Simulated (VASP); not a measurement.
# Al30SiO48 at 2 levels of theory: results, times and hardware

The system is a supercell of composition Al30SiO48 with a charge of −1 per cell. A run at the r²SCAN level (79 atoms, 1×1×1 k mesh) finished in 11 min in VASP, on one NVIDIA H100 GPU and 1 MPI rank on an AMD EPYC 7R13 (Zen 3).

Cell: 79 atoms, edges of 10.361 Å, angles of 55.3°, 8.87 Å³ per atom. Single points with forces, stress, populations and fields on a grid, computed with VASP 6.6.1. Settings: a 1×1×1 k mesh; spin-polarised; total moment held. Hardware for each run: one NVIDIA H100 GPU and 1 MPI rank on an AMD EPYC 7R13 (Zen 3).
- PBE (plane waves to 520 eV with PAW (Al, O, Si)): 3.9 min; largest force 0.038 eV/Å, net moment 1.00 μB
- r²SCAN (plane waves to 580 eV with PAW (Al, O, Si)): 11 min; largest force 0.214 eV/Å, net moment 1.00 μB

No cost ratio is given, since the runs differ in settings. The time of r²SCAN includes a first step with PBE, which took 2.8 min. A busy host probably lengthened the runs of PBE and r²SCAN.

Each step of the r²SCAN run was launched with `mpirun -np 1 vasp_gam > vasp.out`.

Each time is the wall time of a single run on a shared host, where other jobs can slow it. Other jobs may have used the GPU too. The 1×1×1 mesh is coarse, and a denser one would cost more. Results belong to these settings; their convergence is not shown here.
